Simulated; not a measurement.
# The cost of calculations on CH5BOSi

CH5BOSi (SMILES BO[SiH]=C) has 9 atoms, and is taken here as neutral and with spin multiplicity 1. A run at the r²SCAN-D4/def2-SVP level (85 basis functions) took 0.60 s, on 2 threads of an Intel Xeon 6975P-C (Granite Rapids).

Neighbour distances include: Si–O 1.62 Å, Si–C 1.75 Å, B–O 1.31 Å, Si–H 1.45 Å. Single points, run with an electronic-structure code. Hardware for each run: 2 threads of an Intel Xeon 6975P-C (Granite Rapids).

| Method | Basis | Energy (hartree) | Wall time | Notes |
| --- | --- | --- | --- | --- |
| r²SCAN-D4 | def2-SVP (85 functions) | −430.36840 | 0.60 s | no search from other starts |
| HF | STO-3G (29 functions) | −424.08585 | 0.08 s |  |

No cost ratio is given, since the runs differ in settings.

The r²SCAN-D4/def2-SVP run was launched with `dft run input.yaml --threads 2 --pin off --max-ram 4350MiB --events-out events.jsonl --progress --plain --runs-dir runs`.

Times are wall-clock times, each measured once on a host shared with other jobs, which makes it rough. The times of the program are those of a development build of December 2026. Unless noted, its times include a search for a lower state from other starts. Results belong to these settings; their convergence is not shown here.
